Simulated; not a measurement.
# Li2MgGeO4: results and run times by method

The system is a crystal of composition Li2MgGeO4. A run at the r²SCAN level (16 atoms, 4×4×6 k mesh) finished in 2.3 min, on 8 threads of an Intel Xeon at 2.5 GHz (Skylake/Cascade Lake). Every run below took under five minutes.

Cell: 16 atoms, space group Pmn2_1, edges of 6.315, 5.482 and 4.990 Å, angles of 90°, 10.80 Å³ per atom. Single points, run with an electronic-structure code. Settings: a 4×4×6 k mesh; no spin polarisation. Hardware for each run: 8 threads of an Intel Xeon at 2.5 GHz (Skylake/Cascade Lake).

| Method | Basis | Gap (eV) | Pressure (GPa) | Largest force (eV/Å) | Wall time | Notes |
| --- | --- | --- | --- | --- | --- | --- |
| PBEsol | PAW, 420 eV | 3.89 | – | – | 14 s | started from an earlier run; also analysis of states |
| r²SCAN | PAW, 500 eV | 4.65 | −1.3 | 0.232 | 2.3 min | also forces, stress, bands on a path, DOS and populations |

No ratio is drawn from the two times, since the runs differ in settings.

The r²SCAN run was launched with `dft run input.yaml --threads 8 --pin off --max-ram 22528MiB --backend cpu --events-out ev --progress --plain --runs-dir out`.

Times are wall-clock times, each measured once on a shared host, where other jobs can slow it. The times of the program are those of a development build of December 2026. Gaps are read on the k mesh, which can miss the band edges. Results belong to these settings; their convergence is not shown here.
